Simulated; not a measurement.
# Li2HF at 2 levels of theory: results, times and hardware

The system is a periodic cell of composition Li2HF. A run at the HSE06 level (64 atoms, 1×1×1 shifted k mesh) needed 7.7 s, on one NVIDIA GB300 GPU and 8 threads of an Arm Neoverse V2. Every run below took under ten seconds.

Cell: 64 atoms, space group P1, edges of 8.012 Å, angles of 90°, 8.04 Å³ per atom. Single point with forces, populations and analysis of states, computed with an electronic-structure code. Settings: plane waves to 420 eV with PAW; a 1×1×1 shifted k mesh; no spin polarisation; symmetry off. HSE06 took 7.7 s on one NVIDIA GB300 GPU and 8 threads of an Arm Neoverse V2. Result: gap 6.87 eV, largest force 0.031 eV/Å.

Starting cell: 64 atoms, space group P1, edges of 7.988 Å, angles of 90°, 7.96 Å³ per atom. Relaxation of the atoms and part of the cell, run with an electronic-structure code. Further output: populations. Settings: plane waves to 420 eV with PAW; a 1×1×1 shifted k mesh; no spin polarisation; symmetry off. PBEsol took 4.0 s on one NVIDIA GB300 GPU and 8 threads of an Arm Neoverse V2. Result: relaxed volume 8.04 Å³/atom, gap 5.42 eV.

The HSE06 run was launched with `dft run in.yaml --threads 8 --pin off --max-ram 118750MiB --runs-dir r --events-out ev --progress --plain --backend cuda --devices 0,`.

Times are wall-clock times, each measured once on a shared host, where other jobs can slow it. Other jobs may have used the GPU too. The times of the program are those of a development build of December 2026. Gaps are read on the k mesh, which can miss the band edges. The 1×1×1 mesh is coarse, and a denser one would cost more. Results belong to these settings; their convergence is not shown here.
